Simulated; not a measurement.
# What MP2 and CCSD(T) cost for SnGeSiH2F

SnGeSiH2F has 6 atoms, and is taken here with a charge of +1 and with spin multiplicity 1. A run at the CCSD(T)/def2-SVP level (100 basis functions) needed 18 s, on 1 thread of an Intel Xeon Platinum 8375C (Ice Lake). Every run below took under a minute.

Neighbour distances include: Sn–Si 2.59 Å, Sn–F 2.36 Å, Ge–Si 2.30 Å, Si–F 1.76 Å. Single points, computed with an electronic-structure code. Settings: core potential. Hardware for each run: 1 thread of an Intel Xeon Platinum 8375C (Ice Lake).

| Method | Basis | Energy (hartree) | Correlation energy (hartree) | Wall time | Notes |
| --- | --- | --- | --- | --- | --- |
| MP2 | def2-TZVPP (199 functions) | −2678.95933 | −0.89570 | 14 s | 19 frozen orbitals |
| CCSD(T) | def2-SVP (100 functions) | −2678.18719 | −0.62508 | 18 s | 19 frozen orbitals |

No cost ratio is given, since the runs differ in settings.

The CCSD(T)/def2-SVP run was launched with `dft run input.yaml --threads 1 --pin off --max-ram 2610MiB --events-out events.jsonl --progress --plain --runs-dir runs`.

Times are wall-clock times, each measured once on a shared host, where other jobs can slow it. The program was a development build of December 2026, and later builds may differ in speed. Unless noted, its times include a search for a lower state from other starts. The results hold for the settings shown, and need not be converged.
